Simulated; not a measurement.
MgAl3 at 3 levels of theory: results, times and hardware

MgAl3 has 4 atoms, and is taken here with a charge of −1 and with spin multiplicity 3, which need not be its ground state. A run at the PBE0-D4/def2-TZVPD level (164 basis functions) finished in 14 s, on 4 threads of an Arm Neoverse V1.

Neighbour distances: Al–Al 2.65 Å, Mg–Al 2.67 to 2.90 Å. Single points, run with an electronic-structure code. Settings: def2-TZVPD (164 functions); unrestricted; no search from other starts. Hardware for each run: 4 threads of an Arm Neoverse V1.

Method     Energy (hartree)  Wall time  Notes
PBE-D4     −926.86588        3.9 s      started from an earlier run
r²SCAN-D4  −927.26729        21 s       started from an earlier run
PBE0-D4    −926.93719        14 s

No ratio to PBE-D4 is drawn for r²SCAN-D4 or PBE0-D4, because of different settings or a start from an earlier run. The highest filled level lies above zero in at least one run, where the extra charge is then held only by the finite basis.

The PBE0-D4 run was launched with:
    dft run in.yaml --threads 4 --pin off --events-out ev --progress --plain --max-ram 3916MiB

Each time is the wall time of a single run on a shared host, where other jobs can slow it. The program was a development build of December 2026, and later builds may differ in speed. The results hold for the settings shown, and need not be converged.
